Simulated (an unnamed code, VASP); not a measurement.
The cost of calculations on SiSeS

The system is a slab of composition SiSeS. A run at the HSE06 level (3 atoms, 6×6×1 k mesh) needed 88 s in the unnamed code, on 4 threads of an Arm Neoverse V1.

Cell: 3 atoms, edges of 3.392, 3.392 and 29.172 Å, angles of 90°, 90° and 120°. Single points with forces, stress and bands on a path, computed with the unnamed code. Settings: no spin polarisation.

Method  Basis        k mesh   Gap (eV)  Largest force (eV/Å)  Wall time  Hardware                                            Notes
PBE     PAW, 420 eV  12×12×1  0.73      0.291                 5.1 s      4 threads, Arm Neoverse V1
r²SCAN  PAW, 500 eV  12×12×1  1.06      0.001                 12 s       4 threads, Arm Neoverse V1                          also fields on a grid
HF      PAW, 420 eV  6×6×1    7.11      0.667                 2.8 min    4 threads, Arm Neoverse V1                          also fields on a grid
HSE06   PAW, 420 eV  6×6×1    1.51      0.210                 88 s       4 threads, Arm Neoverse V1
HSE06   PAW, 420 eV  6×6×1    1.51      0.210                 67 s       1 × NVIDIA H100 + 2 threads, AMD EPYC 7R13 (Zen 3)
PBE0    PAW, 420 eV  6×6×1    2.20      0.228                 90 s       4 threads, Arm Neoverse V1                          also fields on a grid

On like hardware and at like settings, PBE0 took about 0.53 times as long as HF. A ratio under one can come from fewer iterations or a quieter host. No ratio to HF is drawn for HSE06 (CPU) or HSE06 (GPU), since the runs differ in hardware or settings.

The cell is the same as above. Single points with forces and stress, run with VASP 6.6.1. Settings: plane waves to 520 eV with PAW (S, Se, Si); no spin polarisation.

Method  k mesh   Gap (eV)  Largest force (eV/Å)
PBE     12×12×1  0.73      0.312
r²SCAN  12×12×1  1.06      0.025
PBE0    6×6×1    2.22      0.265

The gap is 0.33 eV wider with r²SCAN than with PBE.

The starting cell is the same as above. Relaxation of the atoms and part of the cell, computed with the unnamed code. Settings: plane waves to 420 eV with PAW; a 6×6×1 k mesh; no spin polarisation. HSE06 took 4.2 min on 4 threads of an Arm Neoverse V1. Result: gap 1.54 eV.

Another structure of this composition, at the start: 3 atoms, edges of 3.406, 3.406 and 29.172 Å, angles of 90°, 90° and 120°. Relaxations of the atoms and part of the cell, computed with the unnamed code. Settings: a 12×12×1 k mesh; no spin polarisation. Hardware for each run: 4 threads of an Arm Neoverse V1.

Method  Basis        Gap (eV)  Wall time  Notes
LDA     PAW, 420 eV  0.54      16 s
r²SCAN  PAW, 500 eV  1.06      41 s       also fields on a grid

No ratio is drawn from the two times, since the runs differ in settings.

The HSE06 (single point, CPU) run was launched with:
    dft run input.yaml --threads 4 --pin off --max-ram 5529MiB --backend cpu --events-out ev --progress --plain --runs-dir out

Each time is the wall time of a single run on a shared host, where other jobs can slow it. Other jobs may have used the GPU too. The unnamed code was a development build of December 2026, and later builds may differ in speed. Gaps lie between the cell's highest filled and lowest empty level on the k mesh. Results belong to these settings; their convergence is not shown here.
